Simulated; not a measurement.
# C5H4Cl4Ti: results and run times by method

C5H4Cl4Ti has 14 atoms, and is taken here as neutral and with spin multiplicity 3, which need not be its ground state. A run at the PBE0-D4/def2-TZVP level (372 basis functions) took 6.0 min, on 4 threads of an Intel Xeon at 2.5 GHz. Every run below took under ten minutes.

Neighbour distances include: Ti–Cl 2.21 Å, Ti–C 2.35 to 2.38 Å, C–Cl 1.71 Å, C–C 1.42 Å. Single points, computed with an electronic-structure code. Settings: def2-TZVP (372 functions); unrestricted; no search from other starts. Each one ran with 4 threads of an Intel Xeon at 2.5 GHz.
- PBE-D4 (started from an earlier run): 1.9 min; energy −2882.27297 hartree
- r²SCAN-D4 (started from an earlier run): 3.6 min; energy −2883.22070 hartree
- PBE0-D4: 6.0 min; energy −2882.44121 hartree

No ratio to PBE-D4 is drawn for r²SCAN-D4 or PBE0-D4, because of different settings or a start from an earlier run.

The PBE0-D4 run was launched with `dft run in.yaml --threads 4 --pin off --events-out ev --progress --plain --max-ram 6963MiB`.

Each time is the wall time of a single run on a shared host, where other jobs can slow it. The program was a development build of December 2026, and later builds may differ in speed. Results belong to these settings; their convergence is not shown here.
